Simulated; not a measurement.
# Au: results and run times by method

The system is a crystal of composition Au. A run at the r²SCAN level (2 atoms, 22×22×12 k mesh) finished in 2.3 min, on 1 thread of an Arm Neoverse V2. Every run below took under five minutes.

Cell: 2 atoms, space group P6_3/mmc, edges of 2.917, 2.917 and 4.887 Å, angles of 90°, 90° and 119.9°, 18.01 Å³ per atom. Single points with forces, stress, bands on a path, DOS, Bader charges, populations and fields on a grid, run with an electronic-structure code. Settings: a 22×22×12 k mesh; no spin polarisation. Hardware for each run: 1 thread of an Arm Neoverse V2.
- LDA (plane waves to 420 eV with PAW): 75 s; no gap, pressure −12.4 GPa
- PBE (plane waves to 420 eV with PAW): 74 s; no gap, pressure 0.0 GPa
- r²SCAN (plane waves to 500 eV with PAW): 2.3 min; no gap, pressure −3.4 GPa

No ratio to PBE is drawn for r²SCAN, since the runs differ in settings.

The r²SCAN run was launched with `dft run input.yaml --threads 1 --pin off --max-ram 2560MiB --backend cpu --events-out ev --progress --plain --runs-dir out`.

Times are wall-clock times, each measured once on a host shared with other jobs, which makes it rough. The program was a development build of December 2026, and later builds may differ in speed. The results hold for the settings shown, and need not be converged.
